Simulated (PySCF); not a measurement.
# C4H2F2O2S at 3 levels of theory: results, times and hardware

C4H2F2O2S (SMILES O=S1(=O)C=CC(F)=C1F) has 11 atoms, and is taken here as neutral and with spin multiplicity 1. An NMR calculation at the PBE0/pcSseg-1 level (170 basis functions) needed 19 s in PySCF, on 1 thread of an Arm Neoverse V2. Every run below took under a minute.

Neighbour distances include: S–O 1.43 Å, C–S 1.80 to 1.84 Å, C–F 1.32 to 1.34 Å, C–C 1.32 to 1.46 Å. NMR calculations, run with PySCF 2.14.0 (with in-house routines). Settings: density fitting. Each one ran with 1 thread of an Arm Neoverse V2.
- B97-D (cc-pVDZ, 140 functions; also field gradients and a triplet excitation): 28 s; mean C shielding 64.4 ppm, mean H shielding 25.92 ppm, HOMO–LUMO gap 3.16 eV
- BP86 (pcSseg-1, 170 functions; continuum solvent, water): 14 s; mean C shielding 40.0 ppm, mean H shielding 24.87 ppm, HOMO–LUMO gap 3.16 eV
- PBE0 (pcSseg-1, 170 functions): 19 s; mean C shielding 44.7 ppm, mean H shielding 25.19 ppm, HOMO–LUMO gap 5.17 eV

No ratio to B97-D/cc-pVDZ is drawn for PBE0/pcSseg-1, since the runs differ in settings.

Times are wall-clock times, each measured once on a host shared with other jobs, which makes it rough. The results hold for the settings shown, and need not be converged.
